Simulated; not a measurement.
# C4H12BrClN2Zr at 2 levels of theory: results, times and hardware

C4H12BrClN2Zr has 21 atoms, and is taken here as neutral and with spin multiplicity 3, which need not be its ground state. A run at the ωB97X/def2-TZVPD level (473 basis functions) needed 13 s, on one NVIDIA H100 GPU and 4 threads of an AMD EPYC 7R13 (Zen 3). Every run below took under five minutes.

Neighbour distances: Zr–Br 3.18 Å, Zr–Cl 2.97 Å, Zr–N 2.50 Å, C–N 1.80 to 1.81 Å. No bond of normal length joins its 13 pieces, which come within 1.36 Å. The geometry need not be a minimum. Single point, run with an electronic-structure code. Settings: def2-TZVPD (473 functions); unrestricted; core potential. ωB97X took 13 s on one NVIDIA H100 GPU and 4 threads of an AMD EPYC 7R13 (Zen 3). Result: energy −3350.04834 hartree.

Another geometry was used too. Neighbour distances include: Zr–Br 2.55 Å, Zr–Cl 2.37 Å, Zr–N 2.00 Å, Zr–C 2.89 to 2.91 Å. Single point with forces, computed with an electronic-structure code. Settings: def2-mTZVP (241 functions); restricted open-shell; core potential. PBEsol-D4 took 86 s on 4 threads of an AMD EPYC 7R13 (Zen 3). Result: energy −3346.25879 hartree, dipole 6.35 D.

The ωB97X/def2-TZVPD run was launched with `dft run in.yaml --threads 4 --pin off --events-out ev --progress --plain --max-ram 66560MiB --backend cuda --devices 0, --max-vram 37GiB`.

Times are wall-clock times, each measured once on a host shared with other jobs, which makes it rough. Other jobs may have used the GPU too. The program was a development build of December 2026, and later builds may differ in speed. Unless noted, its times include a search for a lower state from other starts. The results hold for the settings shown, and need not be converged.
